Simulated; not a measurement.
# The cost of calculations on Ge2Si2H

Ge2Si2H (SMILES [Si]1[Ge][SiH][Ge]1) has 5 atoms, and is taken here as neutral and with spin multiplicity 2. A run at the CCSD(T)/def2-SVP level (105 basis functions) took 47 s, on 2 threads of an Intel Xeon 6975P-C (Granite Rapids). Every run below took under five minutes.

Neighbour distances: Ge–Si 2.37 to 2.41 Å, Si–H 1.52 Å. Single points, computed with an electronic-structure code. Settings: unrestricted. Each one ran with 2 threads of an Intel Xeon 6975P-C (Granite Rapids).
- MP2 (def2-TZVPP, 194 functions; 28 frozen orbitals): 81 s; energy −4729.78719 hartree, correlation energy −0.66534 hartree
- CCSD(T) (def2-SVP, 105 functions; 28 frozen orbitals): 47 s; energy −4729.04524 hartree, correlation energy −0.65282 hartree

No cost ratio is given, since the runs differ in settings. ⟨S²⟩ of the unrestricted determinant reaches 1.50, against 0.75 for a pure spin state. The T1 diagnostic reaches 0.054, so coupled cluster is less dependable here than usual.

The CCSD(T)/def2-SVP run was launched with `dft run input.yaml --threads 2 --pin off --max-ram 4350MiB --events-out events.jsonl --progress --plain --runs-dir runs`.

Each time is the wall time of a single run on a host shared with other jobs, which makes it rough. The program was a development build of December 2026, and later builds may differ in speed. Unless noted, its times include a search for a lower state from other starts. Results belong to these settings; their convergence is not shown here.
